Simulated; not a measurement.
# C4H8AlN: results and run times by method

C4H8AlN (SMILES C[CH2][AlH][CH2]C#N) has 14 atoms, and is taken here as neutral and with spin multiplicity 1. A run at the CCSD(T)/def2-SVP level (128 basis functions) took 43 s, on 2 threads of an AMD EPYC (Zen 3).

Neighbour distances include: Al–C 1.96 to 2.00 Å, C–N 1.16 Å, C–C 1.44 to 1.53 Å, Al–H 1.59 Å. Single points, computed with an electronic-structure code. Each run used 2 threads of an AMD EPYC (Zen 3).

| Method | Basis | Energy (hartree) | Correlation energy (hartree) | Wall time | Notes |
| --- | --- | --- | --- | --- | --- |
| MP2 | def2-TZVPP (309 functions) | −453.51675 | −0.94116 | 24 s | 10 frozen orbitals |
| CCSD(T) | def2-SVP (128 functions) | −453.11132 | −0.85670 | 43 s | 10 frozen orbitals |

No cost ratio is given, since the runs differ in settings.

Another geometry was used too. Neighbour distances include: Al–C 1.99 to 2.02 Å, C–N 1.15 Å, C–C 1.43 to 1.54 Å, Al–H 1.55 Å. Single point, run with an electronic-structure code. Settings: def2-SVP (128 functions); no search from other starts. r²SCAN-D4 took 5.1 s on 2 threads of an AMD EPYC (Zen 3). Result: energy −454.00568 hartree, HOMO–LUMO gap 4.92 eV.

The CCSD(T)/def2-SVP run was launched with `dft run input.yaml --threads 2 --pin off --max-ram 5220MiB --events-out events.jsonl --progress --plain --runs-dir runs`.

Times are wall-clock times, each measured once on a shared host, where other jobs can slow it. The program was a development build of December 2026, and later builds may differ in speed. Unless noted, its times include a search for a lower state from other starts. The results hold for the settings shown, and need not be converged.
